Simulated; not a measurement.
What PBE and RPA@PBE cost for V2S4

V2S4 has 6 atoms, and is taken here with a charge of −1 and with spin multiplicity 2. A run at the RPA@PBE/def2-TZVPD level (280 basis functions) finished in 22 s, on 4 threads of an Arm Neoverse V2, building on an earlier run. Every run below took under five minutes.

Neighbour distances: V–V 2.52 Å, V–S 2.20 to 2.33 Å, S–S 2.12 Å. Single points, computed with an electronic-structure code. Settings: unrestricted; no search from other starts. Each one ran with 4 threads of an Arm Neoverse V2.

Method      Basis                       Energy (hartree)  Correlation energy (hartree)  Wall time  Notes
PBE-D4      def2-TZVPD (280 functions)  −3480.02210       –                             15 s       started from an earlier run; also forces
r²SCAN-D4   def2-TZVPD (280 functions)  −3480.96400       –                             72 s       started from an earlier run
HF          STO-3G (72 functions)       −3439.04509       –                             4.2 s
BHLYP-D4    def2-TZVPD (280 functions)  −3480.99972       –                             1.8 min    started from an earlier run
PBE0-D4     def2-TZVPD (280 functions)  −3480.13335       –                             44 s       started from an earlier run
r²SCAN0-D4  def2-TZVPD (280 functions)  −3480.85680       –                             3.2 min    started from an earlier run
MP2         def2-TZVPD (280 functions)  −3477.57795       −1.38879                      76 s       30 frozen orbitals; started from an earlier run
RPA@PBE     def2-TZVPD (280 functions)  −3478.32004       −2.45632                      22 s       30 frozen orbitals; started from an earlier run

No ratio to PBE-D4/def2-TZVPD is drawn for the higher levels, since the runs differ in settings. The highest filled level lies above zero in at least one run, where the extra charge is then held only by the finite basis. ⟨S²⟩ of the unrestricted determinant reaches 2.80, against 0.75 for a pure spin state.

The RPA@PBE/def2-TZVPD run was launched with:
    dft run in.yaml --threads 4 --pin off --events-out ev --progress --plain --max-ram 4787MiB

Times are wall-clock times, each measured once on a shared host, where other jobs can slow it. The program was a development build of December 2026, and later builds may differ in speed. Results belong to these settings; their convergence is not shown here.
